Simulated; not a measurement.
# Timings for GdCl2: PBE and HSE06

The system is a crystal of composition GdCl2. A run at the HSE06 level (3 atoms, 6×6×6 k mesh) finished in 1.7 min, on 2 threads of an Arm Neoverse V2, building on an earlier run. Every run below took under five minutes.

Cell: 3 atoms, space group Fm-3m, edges of 4.753 Å, angles of 60°, 25.32 Å³ per atom. Single points with forces, stress and populations, computed with an electronic-structure code. Settings: plane waves to 420 eV with PAW. Each one ran with 2 threads of an Arm Neoverse V2.

| Method | k mesh | Gap (eV) | Pressure (GPa) | Net moment (μB) | Wall time | Notes |
| --- | --- | --- | --- | --- | --- | --- |
| PBE+U | 8×8×8 | none | 1.6 | – | 12 s | U = 6 eV on Gd; no spin polarisation |
| HSE06 | 6×6×6 | none | −0.9 | 8.00 | 1.7 min | spin-polarised; started from an earlier run; also fields on a grid |

No ratio is drawn from the two times, since the runs differ in settings.

The HSE06 run was launched with `dft run input.yaml --threads 2 --pin off --max-ram 2662MiB --backend cpu --events-out ev --progress --plain --runs-dir out`.

Each time is the wall time of a single run on a shared host, where other jobs can slow it. The program was a development build of December 2026, and later builds may differ in speed. With spin, its times can include a search for a lower state. The results hold for the settings shown, and need not be converged.
